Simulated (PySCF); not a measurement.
# C13H32Si2 at 2 levels of theory: results, times and hardware

C13H32Si2 (SMILES C[Si](C)(C)CCCCCCC[Si](C)(C)C) has 47 atoms, and is taken here as neutral and with spin multiplicity 1. An NMR calculation at the B3LYP/pcSseg-2 level (1002 basis functions) finished in 1.9 min in PySCF, on 4 threads of an Intel Xeon Platinum 8175M (Skylake). Every run below took under five minutes.

Neighbour distances: Si–C 1.88 to 1.89 Å, C–C 1.52 to 1.53 Å, C–H 1.10 to 1.11 Å. NMR calculations, computed with PySCF 2.14.0 (with in-house routines). Settings: pcSseg-2 (1002 functions); density fitting. Each run used 4 threads of an Intel Xeon Platinum 8175M (Skylake).

| Method | Mean C shielding (ppm) | Mean H shielding (ppm) | HOMO–LUMO gap (eV) | Wall time |
| --- | --- | --- | --- | --- |
| B3LYP | 164.0 | 30.94 | 7.60 | 1.9 min |
| PBE0 | 169.7 | 30.79 | 8.06 | 1.9 min |

No cost ratio is given, since the runs differ in settings.

Times are wall-clock times, each measured once on a host shared with other jobs, which makes it rough. The results hold for the settings shown, and need not be converged.
